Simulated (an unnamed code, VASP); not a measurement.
# Timings for GaSi31: r²SCAN

The system is a supercell of composition GaSi31. A run at the r²SCAN level (32 atoms, 3×3×3 k mesh) finished in 25 min in VASP, with 1 MPI rank on an Intel Xeon.

Starting cell: 32 atoms, edges of 9.356 Å, angles of 109.5°, 19.70 Å³ per atom. Relaxation of the atoms, run with the unnamed code. Further output: populations and fields on a grid. Settings: plane waves to 420 eV with PAW; a 3×3×3 k mesh; spin-polarised; LDA. Result: no gap.

Another structure of this composition: 32 atoms, edges of 7.679 Å, angles of 60°, 10.01 Å³ per atom. Single point with forces, stress, populations and field gradients, run with VASP 6.6.1. Settings: plane waves to 440 eV with PAW (Ga_d, Si); a 3×3×3 k mesh; spin-polarised. r²SCAN took 25 min with 1 MPI rank on an Intel Xeon. Result: no gap, pressure 259.1 GPa, largest force 0.048 eV/Å.

The time of r²SCAN includes a first step with PBE, which took 7.7 min.

Each step of the r²SCAN run was launched with `mpirun -np 1 vasp_std > vasp.out`.

Times are wall-clock times, each measured once on a shared host, where other jobs can slow it. Some runs may not have reached the lowest state. Results belong to these settings; their convergence is not shown here.
